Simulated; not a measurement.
Timings for C4H7F3OSi: r²SCAN, CCSD(T) and more

C4H7F3OSi (SMILES C=CCOC(F)[SiH](F)F) has 16 atoms, and is taken here as neutral and with spin multiplicity 1. A run at the CCSD(T)/def2-SVP level (165 basis functions) needed 94 s, on 4 threads of an Arm Neoverse V1. Every run below took under five minutes.

Neighbour distances include: Si–F 1.61 Å, Si–C 1.89 Å, C–F 1.39 Å, C–O 1.37 to 1.43 Å. Single points, run with an electronic-structure code. Hardware for each run: 4 threads of an Arm Neoverse V1.

Method   Basis                       Energy (hartree)  Correlation energy (hartree)  Wall time  Notes
MP2      def2-TZVPP (388 functions)  −819.75015        −1.75112                      15 s       13 frozen orbitals
CCSD(T)  def2-SVP (165 functions)    −818.69837        −1.45956                      94 s       13 frozen orbitals

No cost ratio is given, since the runs differ in settings.

Another geometry was used too. Neighbour distances include: Si–F 1.60 Å, Si–C 1.91 Å, C–F 1.40 Å, C–O 1.38 to 1.43 Å. Single point, computed with an electronic-structure code. Settings: def2-SVP (165 functions); no search from other starts. r²SCAN-D4 took 2.5 s on 4 threads of an Arm Neoverse V1. Result: energy −820.17830 hartree.

The CCSD(T)/def2-SVP run was launched with:
    dft run input.yaml --threads 4 --pin off --max-ram 7830MiB --events-out events.jsonl --progress --plain --runs-dir runs

Times are wall-clock times, each measured once on a shared host, where other jobs can slow it. The program was a development build of December 2026, and later builds may differ in speed. Unless noted, its times include a search for a lower state from other starts. The results hold for the settings shown, and need not be converged.
